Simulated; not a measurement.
C4H6F2OSe: results and run times by method

C4H6F2OSe (SMILES FC(F)OC1C[Se]C1) has 14 atoms, and is taken here as neutral and with spin multiplicity 1. A run at the CCSD(T)/def2-SVP level (160 basis functions) needed 77 s, on 4 threads of an Arm Neoverse V2. Every run below took under five minutes.

Neighbour distances include: C–Se 2.00 Å, C–F 1.35 to 1.38 Å, C–O 1.37 to 1.43 Å, C–C 1.53 to 1.54 Å. Single points, run with an electronic-structure code. Hardware for each run: 4 threads of an Arm Neoverse V2.

Method   Basis                       Energy (hartree)  Correlation energy (hartree)  Wall time  Notes
MP2      def2-TZVPP (349 functions)  −2830.36912       −1.66844                      11 s       16 frozen orbitals
CCSD(T)  def2-SVP (160 functions)    −2829.30098       −1.41371                      77 s       16 frozen orbitals

No ratio is drawn from the two times, since the runs differ in settings.

Another geometry was used too. Neighbour distances include: C–Se 1.98 Å, C–F 1.34 to 1.36 Å, C–O 1.34 to 1.42 Å, C–C 1.52 to 1.53 Å. Single point, computed with an electronic-structure code. Settings: def2-SVP (160 functions); no search from other starts. r²SCAN-D4 took 2.3 s on 4 threads of an Arm Neoverse V2. Result: energy −2831.64221 hartree.

The CCSD(T)/def2-SVP run was launched with:
    dft run input.yaml --threads 4 --pin off --max-ram 7830MiB --events-out events.jsonl --progress --plain --runs-dir runs

Times are wall-clock times, each measured once on a shared host, where other jobs can slow it. The program was a development build of December 2026, and later builds may differ in speed. Unless noted, its times include a search for a lower state from other starts. The results hold for the settings shown, and need not be converged.
